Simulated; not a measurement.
# What PBE and CCSD(T) cost for C2H3ClSi

C2H3ClSi has 7 atoms, and is taken here as neutral and with spin multiplicity 1. A run at the CCSD(T)/def2-SVP level (79 basis functions) finished in 3.6 s, on 1 thread of an Arm Neoverse V1.

Neighbour distances: Si–Cl 2.12 Å, Si–C 1.89 Å, C–C 1.35 Å, C–H 1.10 Å. Single points, computed with an electronic-structure code. Settings: def2-SVP (79 functions). Each one ran with 1 thread of an Arm Neoverse V1.

| Method | Energy (hartree) | Correlation energy (hartree) | Wall time | Notes |
| --- | --- | --- | --- | --- |
| BLYP | −827.35425 | – | 1.8 s |  |
| PBE | −826.95411 | – | 1.6 s |  |
| r²SCAN | −827.28963 | – | 3.9 s |  |
| HF | −825.60798 | – | 0.68 s |  |
| B3LYP | −827.43259 | – | 2.1 s |  |
| PBE0-D4 | −827.03254 | – | 2.1 s |  |
| ωB97M-V | −827.32183 | – | 10 s |  |
| B2PLYP | −827.03335 | – | 3.6 s | 12 frozen orbitals |
| MP2 | −826.07885 | −0.47086 | 1.1 s | 12 frozen orbitals |
| RPA@PBE | −826.36997 | −0.79602 | 2.6 s | 12 frozen orbitals |
| CCSD(T) | −826.14387 | −0.53589 | 3.6 s | 12 frozen orbitals |

On like hardware and at like settings, ωB97M-V took about 6.3 times as long as PBE, B2PLYP about 2.2 times and RPA@PBE about 1.6 times. No ratio to PBE is drawn for MP2 or CCSD(T), because of different settings or searches for a lower state. MP2 gives 88 % of the correlation energy of CCSD(T).

The CCSD(T) run was launched with `dft run input.yaml --threads 1 --pin off --max-ram 3480MiB --events-out events.jsonl --progress --plain --runs-dir runs`.

Each time is the wall time of a single run on a shared host, where other jobs can slow it. The times of the program are those of a development build of December 2026. Unless noted, its times include a search for a lower state from other starts. Results belong to these settings; their convergence is not shown here.
